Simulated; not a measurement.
# C3H10BPS at 2 levels of theory: results, times and hardware

C3H10BPS (SMILES CC[S+]1C[BH-]1P) has 16 atoms, and is taken here as neutral and with spin multiplicity 1. A run at the r²SCAN-D4/def2-SVP level (142 basis functions) took 1.0 s, on 4 threads of an Intel Xeon 6975P-C (Granite Rapids). Every run below took under ten seconds.

Neighbour distances include: C–S 1.83 Å, B–S 2.04 Å, B–P 1.94 Å, C–C 1.52 Å. Single points, run with an electronic-structure code. Each run used 4 threads of an Intel Xeon 6975P-C (Granite Rapids).

| Method | Basis | Energy (hartree) | Wall time | Notes |
| --- | --- | --- | --- | --- |
| r²SCAN-D4 | def2-SVP (142 functions) | −884.24075 | 1.0 s | no search from other starts |
| HF | STO-3G (48 functions) | −872.51866 | 0.16 s |  |

No ratio is drawn from the two times, since the runs differ in settings.

The r²SCAN-D4/def2-SVP run was launched with `dft run input.yaml --threads 4 --pin off --max-ram 7830MiB --events-out events.jsonl --progress --plain --runs-dir runs`.

Times are wall-clock times, each measured once on a shared host, where other jobs can slow it. The times of the program are those of a development build of December 2026. Unless noted, its times include a search for a lower state from other starts. Results belong to these settings; their convergence is not shown here.
